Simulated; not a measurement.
What PBE and CCSD(T) cost for C2H3AuOSe

C2H3AuOSe has 8 atoms, and is taken here as neutral and with spin multiplicity 3, which need not be its ground state. A run at the CCSD(T)/def2-SVP level (121 basis functions) took 4.0 min, on 2 threads of an Arm Neoverse V1, building on an earlier run. Every run below took under five minutes.

Neighbour distances include: Au–Se 2.52 Å, Au–C 2.06 Å, C–Se 1.96 Å, C–O 1.18 Å. Single points, computed with an electronic-structure code. Settings: unrestricted; no search from other starts; core potential; started from an earlier run. Hardware for each run: 2 threads of an Arm Neoverse V1.

Method     Basis                      Energy (hartree)  Correlation energy (hartree)  Wall time  Notes
BLYP-D4    def2-TZVP (199 functions)  −2690.56527       –                             8.0 s
PBE-D4     def2-TZVP (199 functions)  −2690.07747       –                             7.5 s
B97M-V     def2-TZVP (199 functions)  −2690.08064       –                             35 s
r²SCAN-D4  def2-TZVP (199 functions)  −2690.53102       –                             17 s
HSE06-D4   def2-TZVP (199 functions)  −2690.09178       –                             13 s
PBE0-D4    def2-TZVP (199 functions)  −2690.09654       –                             14 s
ωB97M-V    def2-TZVP (199 functions)  −2690.27013       –                             53 s
PBE-QIDH   def2-TZVP (199 functions)  −2689.55037       –                             21 s       12 frozen orbitals
MP2        def2-TZVP (199 functions)  −2688.24042       −1.23495                      12 s       12 frozen orbitals
RPA@PBE    def2-TZVP (199 functions)  −2688.73057       −1.82035                      17 s       12 frozen orbitals
CCSD(T)    def2-SVP (121 functions)   −2687.58228       −1.06676                      4.0 min    12 frozen orbitals

No ratio to PBE-D4/def2-TZVP is drawn for the higher levels, because of different settings or a start from an earlier run.

The CCSD(T)/def2-SVP run was launched with:
    dft run in.yaml --threads 2 --pin off --events-out ev --progress --plain --max-ram 4352MiB

Times are wall-clock times, each measured once on a host shared with other jobs, which makes it rough. The times of the program are those of a development build of December 2026. The results hold for the settings shown, and need not be converged.
